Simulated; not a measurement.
# How long does CCSD(T) take for C6H9NS?

C6H9NS (SMILES N#CC1CCC(S)C1) has 17 atoms, and is taken here as neutral and with spin multiplicity 1. A run at the CCSD(T)/def2-SVP level (161 basis functions) finished in 92 s, on 2 threads of an Intel Xeon at 2.7 GHz.

Neighbour distances include: C–S 1.83 Å, C–N 1.16 Å, C–C 1.46 to 1.57 Å, S–H 1.35 Å. Single points, run with an electronic-structure code. Each run used 2 threads of an Intel Xeon at 2.7 GHz.

| Method | Basis | Energy (hartree) | Correlation energy (hartree) | Wall time | Notes |
| --- | --- | --- | --- | --- | --- |
| MP2 | def2-TZVPP (385 functions) | −685.89716 | −1.35964 | 42 s | 12 frozen orbitals |
| CCSD(T) | def2-SVP (161 functions) | −685.30267 | −1.22131 | 92 s | 12 frozen orbitals |

No cost ratio is given, since the runs differ in settings.

Another geometry was used too. Neighbour distances include: C–S 1.82 Å, C–N 1.14 Å, C–C 1.44 to 1.55 Å, S–H 1.33 Å. Single point, computed with an electronic-structure code. Settings: def2-SVP (161 functions); no search from other starts. r²SCAN-D4 took 5.1 s on 2 threads of an Intel Xeon at 2.7 GHz. Result: energy −686.44692 hartree, HOMO–LUMO gap 5.73 eV.

The CCSD(T)/def2-SVP run was launched with `dft run input.yaml --threads 2 --pin off --max-ram 5220MiB --events-out events.jsonl --progress --plain --runs-dir runs`.

Each time is the wall time of a single run on a shared host, where other jobs can slow it. The times of the program are those of a development build of December 2026. Unless noted, its times include a search for a lower state from other starts. Results belong to these settings; their convergence is not shown here.
